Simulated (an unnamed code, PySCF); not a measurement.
# CH10Ge3: results and run times by method

CH10Ge3 (SMILES [CH3][GeH]([GeH3])[GeH3]) has 14 atoms, and is taken here as neutral and with spin multiplicity 1. A run at the r²SCAN/def2-QZVP level (582 basis functions) finished in 16 s in the unnamed code, on 4 threads of an Arm Neoverse V2.

Neighbour distances: Ge–Ge 2.43 Å, Ge–C 1.96 Å, Ge–H 1.54 to 1.55 Å, C–H 1.10 Å. NMR calculation with field gradients, computed with PySCF 2.14.0 (with in-house routines). Settings: pcSseg-1 (190 functions); density fitting; PBE0. Result: mean C shielding 188.9 ppm, mean H shielding 28.55 ppm, HOMO–LUMO gap 7.72 eV.

Another geometry was used too. Neighbour distances: Ge–Ge 2.40 Å, Ge–C 1.98 Å, Ge–H 1.50 to 1.52 Å, C–H 1.09 Å. Single point with forces, computed with the unnamed code. Settings: def2-QZVP (582 functions). r²SCAN took 16 s on 4 threads of an Arm Neoverse V2. Result: energy −6275.23798 hartree, HOMO–LUMO gap 6.47 eV, dipole 0.98 D.

The r²SCAN/def2-QZVP run was launched with `dft run input.yaml --threads 4 --pin off --max-ram 10800MiB --backend cpu --events-out ev --progress --plain --runs-dir out`.

Times are wall-clock times, each measured once on a host shared with other jobs, which makes it rough. The times of the unnamed code are those of a development build of December 2026. Unless noted, its times include a search for a lower state from other starts. The results hold for the settings shown, and need not be converged.
